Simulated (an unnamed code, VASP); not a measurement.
# What PBE and HSE06 cost for Ba3SnS4

The system is a crystal of composition Ba3SnS4. A run at the HSE06 level (8 atoms, 2×2×2 k mesh) needed 46 s in the unnamed code, on 4 threads of an Arm Neoverse V1.

Cell: 8 atoms, space group Pm-3m, edges of 6.301 Å, angles of 90°, 31.27 Å³ per atom. Single points with forces, stress and bands on a path, run with the unnamed code. Settings: no spin polarisation. Hardware for each run: 4 threads of an Arm Neoverse V1.

| Method | Basis | k mesh | Gap (eV) | Pressure (GPa) | Wall time | Notes |
| --- | --- | --- | --- | --- | --- | --- |
| PBE | PAW, 420 eV | 4×4×4 | 1.05 | 0.2 | 7.4 s |  |
| r²SCAN | PAW, 500 eV | 4×4×4 | 1.15 | 0.0 | 7.2 s |  |
| HSE06 | PAW, 420 eV | 2×2×2 | 1.50 | 1.0 | 46 s | also fields on a grid |
| PBE0 | PAW, 420 eV | 2×2×2 | 2.18 | 1.0 | 46 s |  |

No ratio to PBE is drawn for r²SCAN, HSE06 or PBE0, since the runs differ in settings.

Starting cell: 8 atoms, space group Pm-3m, edges of 6.213 Å, angles of 90°, 29.98 Å³ per atom. Relaxation of cell and atoms, computed with VASP 6.6.1. Settings: plane waves to 550 eV with PAW (Ba_sv, S, Sn_d); a 4×4×4 k mesh; no spin polarisation; r²SCAN+rVV10. Result: relaxed volume 31.20 Å³/atom, gap 1.15 eV.

r²SCAN+rVV10 includes a first relaxation with PBE.

The HSE06 run was launched with `dft run input.yaml --threads 4 --pin off --max-ram 5529MiB --backend cpu --events-out ev --progress --plain --runs-dir out`.

Each time is the wall time of a single run on a host shared with other jobs, which makes it rough. The unnamed code was a development build of December 2026, and later builds may differ in speed. Gaps are read on the k mesh, which can miss the band edges. Results belong to these settings; their convergence is not shown here.
